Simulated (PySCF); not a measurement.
The cost of calculations on C5H11AsO

C5H11AsO (SMILES OCC1CC[AsH]C1) has 18 atoms, and is taken here as neutral and with spin multiplicity 1. An NMR calculation at the PBE0/pcSseg-1 level (198 basis functions) finished in 57 s in PySCF, on 1 thread of an Intel Xeon at 2.7 GHz.

Neighbour distances include: C–As 1.99 to 2.00 Å, C–O 1.41 Å, C–C 1.52 to 1.53 Å, As–H 1.52 Å. NMR calculations, computed with PySCF 2.14.0 (with in-house routines). Settings: pcSseg-1 (198 functions); density fitting. Each one ran with 1 thread of an Intel Xeon at 2.7 GHz.

Method     Mean C shielding (ppm)  Mean H shielding (ppm)  HOMO–LUMO gap (eV)  Wall time  Notes
OLYP       139.4                   29.56                   5.50                60 s       also field gradients
CAM-B3LYP  142.8                   29.69                   9.67                70 s       also fields on a grid
PBE0       144.8                   29.58                   7.42                57 s       also field gradients and fields on a grid

No ratio to OLYP is drawn for CAM-B3LYP or PBE0, since the runs differ in settings.

Times are wall-clock times, each measured once on a host shared with other jobs, which makes it rough. Results belong to these settings; their convergence is not shown here.
